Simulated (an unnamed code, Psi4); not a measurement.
# How long does CCSD(T) take for C6H10O2?

C6H10O2 has 18 atoms, and is taken here with a charge of +1 and with spin multiplicity 2. A run at the CCSD(T)/def2-TZVPP level (388 basis functions) finished in 5.1 min in the unnamed code, on one NVIDIA H100 GPU and 2 threads of an AMD EPYC 7R13 (Zen 3).

Neighbour distances: C–O 1.20 to 1.21 Å, C–C 1.50 to 1.52 Å, C–H 1.09 to 1.10 Å. Single points, computed with the unnamed code. Settings: unrestricted. Each run used one NVIDIA H100 GPU and 2 threads of an AMD EPYC 7R13 (Zen 3).

| Method | Basis | Energy (hartree) | Correlation energy (hartree) | Wall time | Notes |
| --- | --- | --- | --- | --- | --- |
| PBE-D4 | def2-TZVPP (388 functions) | −384.48020 | – | 9.0 s |  |
| r²SCAN-D4 | def2-TZVPP (388 functions) | −384.72469 | – | 7.0 s |  |
| B3LYP-D4 | def2-TZVPP (388 functions) | −384.95329 | – | 7.0 s |  |
| PBE0-D4 | def2-TZVPP (388 functions) | −384.48675 | – | 6.0 s |  |
| ωB97M-V | def2-TZVPP (388 functions) | −384.75144 | – | 24 s |  |
| B2PLYP | def2-TZVPP (388 functions) | −384.59516 | – | 27 s | 8 frozen orbitals |
| MP2 | def2-QZVPP (756 functions) | −384.11167 | −1.49139 | 19 s | 8 frozen orbitals |
| CCSD(T) | def2-TZVPP (388 functions) | −384.13285 | −1.53006 | 5.1 min | 8 frozen orbitals |

No ratio to PBE-D4/def2-TZVPP is drawn for the higher levels, because of different settings or searches for a lower state.

Neighbour distances: C–O 1.20 to 1.21 Å, C–C 1.50 to 1.52 Å, C–H 1.09 to 1.10 Å. Single points, computed with Psi4 1.11. Settings: def2-SVP (162 functions); unrestricted.

| Method | Energy (hartree) | Correlation energy (hartree) | Notes |
| --- | --- | --- | --- |
| PBE | −384.03379 | – | density fitting; also forces |
| TPSS | −384.56911 | – | density fitting; also forces |
| HF | −382.12706 | – | density fitting |
| TPSSh | −384.52064 | – | density fitting; also forces |
| B2PLYP | −384.08325 | – | 8 frozen orbitals; density fitting; density fitting for correlation |
| MP2 | −383.28746 | −1.16040 | 8 frozen orbitals; fitted SCF |

No ratio to PBE is drawn for the higher levels, since the runs differ in hardware or settings. ⟨S²⟩ of the unrestricted determinant reaches 1.03, against 0.75 for a pure spin state.

The CCSD(T)/def2-TZVPP run was launched with `dft run in.yaml --threads 2 --pin off --events-out ev --progress --plain --max-ram 32768MiB --backend cuda --devices 0, --max-vram 18GiB`.

Each time is the wall time of a single run on a shared host, where other jobs can slow it. Other jobs may have used the GPU too. The times of the unnamed code are those of a development build of December 2026. Unless noted, its times include a search for a lower state from other starts. Results belong to these settings; their convergence is not shown here.
